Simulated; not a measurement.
How long does CCSDT(Q) take for CH3W?

CH3W has 5 atoms, and is taken here with a charge of +1 and with spin multiplicity 5, which need not be its ground state. A run at the CCSDT(Q)/def2-SVP level (61 basis functions) took 18 s, on one NVIDIA H100 GPU and 2 threads of an AMD EPYC 7R13 (Zen 3). Every run below took under a minute.

Neighbour distances: W–C 1.98 Å, W–H 2.10 Å, C–H 1.09 to 1.15 Å. Single points, run with an electronic-structure code. Settings: def2-SVP (61 functions); unrestricted; core potential.

Method    Energy (hartree)  Correlation energy (hartree)  Wall time  Hardware                                            Notes
PBE       −106.53212        –                             7.0 s      1 thread, AMD EPYC 7R13 (Zen 3)
r²SCAN    −106.57209        –                             14 s       1 thread, AMD EPYC 7R13 (Zen 3)
HF        −105.66415        –                             2.3 s      1 thread, AMD EPYC 7R13 (Zen 3)
B3LYP     −106.57707        –                             8.5 s      1 thread, AMD EPYC 7R13 (Zen 3)
PBE0      −106.49924        –                             8.0 s      1 thread, AMD EPYC 7R13 (Zen 3)
ωB97M-V   −106.42871        –                             25 s       1 thread, AMD EPYC 7R13 (Zen 3)
B2PLYP    −106.29848        –                             5.5 s      1 thread, AMD EPYC 7R13 (Zen 3)                     5 frozen orbitals
RPA@PBE   −106.04629        −0.40932                      9.5 s      1 thread, AMD EPYC 7R13 (Zen 3)                     5 frozen orbitals
CCSD(T)   −105.91455        −0.25039                      14 s       1 thread, AMD EPYC 7R13 (Zen 3)                     5 frozen orbitals
CCSDT(Q)  −105.91587        −0.25171                      18 s       1 × NVIDIA H100 + 2 threads, AMD EPYC 7R13 (Zen 3)  5 frozen orbitals

No ratio to PBE is drawn for the higher levels, because of different hardware or searches for a lower state. CCSDT(Q) lies 1.32 millihartree below CCSD(T).

The CCSDT(Q) run was launched with:
    dft run in.yaml --threads 2 --pin off --events-out ev --progress --plain --max-ram 24576MiB --backend cuda --devices 0, --max-vram 18GiB

Times are wall-clock times, each measured once on a shared host, where other jobs can slow it. Other jobs may have used the GPU too. The program was a development build of December 2026, and later builds may differ in speed. Unless noted, its times include a search for a lower state from other starts. The results hold for the settings shown, and need not be converged.
